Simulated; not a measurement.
# Timings for C4H4F2O3: PBE, B3LYP and more

C4H4F2O3 (SMILES CC(=O)OC(=O)C(F)F) has 13 atoms, and is taken here as neutral and with spin multiplicity 1. A geometry optimisation at the B3LYP-D4/def2-TZVP level (303 basis functions) needed 5.9 min, on 4 threads of an Intel Xeon at 2.5 GHz (Skylake/Cascade Lake). Every run below took under ten minutes.

Neighbour distances at the start: C–F 1.35 to 1.36 Å, C–O 1.20 to 1.42 Å, C–C 1.50 to 1.54 Å, C–H 1.10 to 1.12 Å. Geometry optimisations, computed with an electronic-structure code.

| Method | Basis | Energy (hartree) | Dipole (D) | Wall time | Hardware |
| --- | --- | --- | --- | --- | --- |
| PBE-D4 | def2-SVP (146 functions) | −579.16554 | 3.42 | 41 s | 4 threads, Arm Neoverse N1 |
| r²SCAN-D4 | def2-TZVP (303 functions) | −580.17014 | 3.73 | 4.1 min | 4 threads, Intel Xeon at 2.5 GHz (Skylake/Cascade Lake) |
| HF | 6-31G* (143 functions) | −577.27762 | 3.88 | 50 s | 4 threads, Arm Neoverse N1 |
| B3LYP-D4 | def2-TZVP (303 functions) | −580.45727 | 3.76 | 5.9 min | 4 threads, Intel Xeon at 2.5 GHz (Skylake/Cascade Lake) |
| PBE0-D4 | def2-TZVP (303 functions) | −579.84032 | 3.67 | 82 s | 8 threads, AMD EPYC 7R43 (Zen 3) |

No ratio to PBE-D4/def2-SVP is drawn for r²SCAN-D4/def2-TZVP, B3LYP-D4/def2-TZVP or PBE0-D4/def2-TZVP, since the runs differ in hardware and settings.

The B3LYP-D4/def2-TZVP run was launched with `dft run input.yaml --threads 4 --pin off --max-ram 10240MiB --backend cpu --events-out ev --progress --plain --runs-dir out`.

Times are wall-clock times, each measured once on a shared host, where other jobs can slow it. The program was a development build of December 2026, and later builds may differ in speed. Unless noted, its times include a search for a lower state from other starts. The results hold for the settings shown, and need not be converged.
